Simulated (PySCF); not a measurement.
# The cost of calculations on C3H4F3

C3H4F3 (SMILES C[CH]C(F)(F)F) has 10 atoms, and is taken here as neutral and with spin multiplicity 2. A run at the M06-2X/def2-TZVP level (210 basis functions) finished in 40 s in PySCF, on 1 thread of an Arm Neoverse V1. Every run below took under a minute.

Neighbour distances: C–F 1.33 to 1.35 Å, C–C 1.48 Å, C–H 1.09 to 1.11 Å. Single points, computed with PySCF 2.14.0 (with in-house routines). Settings: unrestricted; density fitting. Each run used 1 thread of an Arm Neoverse V1.

| Method | Basis | Energy (hartree) | Dipole (D) | Wall time |
| --- | --- | --- | --- | --- |
| TPSS | def2-SVP (104 functions) | −415.93526 | 2.23 | 7.9 s |
| M06-2X | def2-TZVP (210 functions) | −416.23255 | 2.60 | 40 s |

No cost ratio is given, since the runs differ in settings.

Each time is the wall time of a single run on a shared host, where other jobs can slow it. Results belong to these settings; their convergence is not shown here.
